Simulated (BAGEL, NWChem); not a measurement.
MgHOF: results and run times by method

MgHOF has 4 atoms, and is taken here with a charge of +1 and with spin multiplicity 2. A run at the CAM-B3LYP/6-311+G** level (80 basis functions) needed 68 s in NWChem, on 1 thread of an AMD EPYC 9R45 (Zen 5). Every run below took under five minutes.

Neighbour distances: Mg–F 1.75 Å, Mg–O 1.75 Å, O–H 0.95 Å. Single point, run with NWChem 7.3.0. Settings: 6-311+G** (80 functions); unrestricted; density fitting. CAM-B3LYP took 68 s on 1 thread of an AMD EPYC 9R45 (Zen 5). Result: energy −375.46962 hartree.

The geometry is the same as above. Single point, computed with BAGEL 1.2.2. Settings: cc-pVTZ (108 functions); restricted open-shell; density fitting with qzvpp-jkfit. HF took 1.4 s on 1 thread of an AMD EPYC 7B13 (Zen 3). Result: energy −374.32316 hartree.

The CAM-B3LYP/6-311+G** run was launched with:
    nwchem fhmgo.nw > fhmgo.out

Each time is the wall time of a single run on a host shared with other jobs, which makes it rough. Results belong to these settings; their convergence is not shown here.
